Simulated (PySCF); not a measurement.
C8H12: results and run times by method

C8H12 (SMILES C=C(C=CC)C1CC1) has 20 atoms, and is taken here as neutral and with spin multiplicity 1. An NMR calculation at the PBE0/pcSseg-1 level (196 basis functions) needed 28 s in PySCF, on 1 thread of an Arm Neoverse V2. Every run below took under five minutes.

Neighbour distances: C–C 1.33 to 1.50 Å, C–H 1.08 to 1.09 Å. NMR calculations with field gradients, run with PySCF 2.14.0 (with in-house routines). Settings: density fitting. Each run used 1 thread of an Arm Neoverse V2.

Method  Basis                         Mean C shielding (ppm)  Mean H shielding (ppm)  HOMO–LUMO gap (eV)  Wall time  Notes
OPBE    ANO-RCC-VDZP (172 functions)  119.6                   28.94                   4.02                2.1 min    also a triplet excitation
PBE0    pcSseg-1 (196 functions)      111.2                   29.00                   5.89                28 s

No ratio is drawn from the two times, since the runs differ in settings.

Each time is the wall time of a single run on a shared host, where other jobs can slow it. The results hold for the settings shown, and need not be converged.
